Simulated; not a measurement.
# CHGeSb: results and run times by method

CHGeSb (SMILES [Ge]=[C]=[SbH]) has 4 atoms, and is taken here as neutral and with spin multiplicity 1. A run at the r²SCAN-D4/def2-SVP level (77 basis functions) finished in 1.9 s, on 1 thread of an Arm Neoverse V1. Every run below took under ten seconds.

Neighbour distances: C–Sb 1.98 Å, Ge–C 1.77 Å, Sb–H 1.78 Å. Single points, computed with an electronic-structure code. Each run used 1 thread of an Arm Neoverse V1.
- r²SCAN-D4 (def2-SVP, 77 functions; no search from other starts; core potential): 1.9 s; energy −2355.61918 hartree
- HF (STO-3G, 51 functions): 0.68 s; energy −8340.92466 hartree

No ratio is drawn from the two times, since the runs differ in settings.

The r²SCAN-D4/def2-SVP run was launched with `dft run input.yaml --threads 1 --pin off --max-ram 2610MiB --events-out events.jsonl --progress --plain --runs-dir runs`.

Times are wall-clock times, each measured once on a shared host, where other jobs can slow it. The times of the program are those of a development build of December 2026. Unless noted, its times include a search for a lower state from other starts. The results hold for the settings shown, and need not be converged.
